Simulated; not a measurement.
How long does HSE06 take for Li64NO31?

The system is a supercell of composition Li64NO31. A run at the HSE06 level (96 atoms, 1×1×1 shifted k mesh) took 28 s, on one NVIDIA GB200 GPU and 8 threads of an Arm Neoverse V2. Every run below took under a minute.

Cell: 96 atoms, edges of 9.160 Å, angles of 90°, 8.01 Å³ per atom. Single points with forces, populations and analysis of states, computed with an electronic-structure code. Settings: a 1×1×1 shifted k mesh; spin-polarised; symmetry off. Each one ran with one NVIDIA GB200 GPU and 8 threads of an Arm Neoverse V2.

Method  Basis        Gap (eV)  Largest force (eV/Å)  Net moment (μB)  Wall time
r²SCAN  PAW, 500 eV  1.40      0.064                 1.00             5.6 s
HSE06   PAW, 420 eV  2.62      0.086                 1.00             28 s

No cost ratio is given, since the runs differ in settings.

The HSE06 run was launched with:
    dft run in.yaml --threads 8 --pin off --max-ram 118750MiB --runs-dir r --events-out ev --progress --plain --backend cuda --devices 0, --max-vram 170GiB

Each time is the wall time of a single run on a shared host, where other jobs can slow it. Other jobs may have used the GPU too. The program was a development build of December 2026, and later builds may differ in speed. With spin, its times can include a search for a lower state. Gaps lie between the cell's highest filled and lowest empty level on the k mesh. Results belong to these settings; their convergence is not shown here.
